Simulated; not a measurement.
# Timings for Li65O31: PBEsol and HSE06

The system is a supercell of composition Li65O31. A run at the HSE06 level (96 atoms, 1×1×1 shifted k mesh) needed 36 s, on one NVIDIA GB300 GPU and 8 threads of an Arm Neoverse V2. Every run below took under a minute.

Cell: 96 atoms, edges of 9.160 Å, angles of 90°, 8.01 Å³ per atom. Single point with forces, populations and analysis of states, computed with an electronic-structure code. Settings: plane waves to 420 eV with PAW; a 1×1×1 shifted k mesh; spin-polarised; symmetry off. HSE06 took 36 s on one NVIDIA GB300 GPU and 8 threads of an Arm Neoverse V2. Result: gap 0.86 eV, largest force 0.425 eV/Å, net moment 1.00 μB.

Starting cell: 96 atoms, edges of 9.160 Å, angles of 90°, 8.01 Å³ per atom. Its atoms' positions may differ from those above. Relaxation of the atoms, run with an electronic-structure code. Further output: populations. Settings: plane waves to 420 eV with PAW; a 1×1×1 shifted k mesh; spin-polarised; symmetry off. PBEsol took 33 s on one NVIDIA GB300 GPU and 8 threads of an Arm Neoverse V2. Result: gap 0.30 eV, net moment 1.00 μB.

The HSE06 run was launched with `dft run in.yaml --threads 8 --pin off --max-ram 118750MiB --runs-dir r --events-out ev --progress --plain --backend cuda --devices 0,`.

Times are wall-clock times, each measured once on a shared host, where other jobs can slow it. Other jobs may have used the GPU too. The times of the program are those of a development build of December 2026. With spin, its times can include a search for a lower state. Gaps lie between the cell's highest filled and lowest empty level on the k mesh. Some runs may not have reached the lowest state. The results hold for the settings shown, and need not be converged.
